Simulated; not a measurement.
# How long does PBE0 take for CuN4?

CuN4 has 5 atoms, and is taken here with a charge of +2 and with spin multiplicity 2. A run at the PBE0-D4/def2-TZVP level (169 basis functions) finished in 14 s, on 2 threads of an Arm Neoverse V2, building on an earlier run.

Neighbour distances: Cu–N 1.87 Å, N–N 1.11 Å. Single points, run with an electronic-structure code. Settings: def2-TZVP (169 functions); unrestricted; no search from other starts; started from an earlier run. Each one ran with 2 threads of an Arm Neoverse V2.
- PBE-D4: 3.7 s; energy −1858.31360 hartree
- r²SCAN-D4: 8.0 s; energy −1858.66554 hartree
- PBE0-D4: 14 s; energy −1858.30504 hartree

No ratio to PBE-D4 is drawn for r²SCAN-D4 or PBE0-D4, because of a start from an earlier run.

The PBE0-D4 run was launched with `dft run in.yaml --threads 2 --pin off --events-out ev --progress --plain --max-ram 4352MiB`.

Each time is the wall time of a single run on a host shared with other jobs, which makes it rough. The program was a development build of December 2026, and later builds may differ in speed. The results hold for the settings shown, and need not be converged.
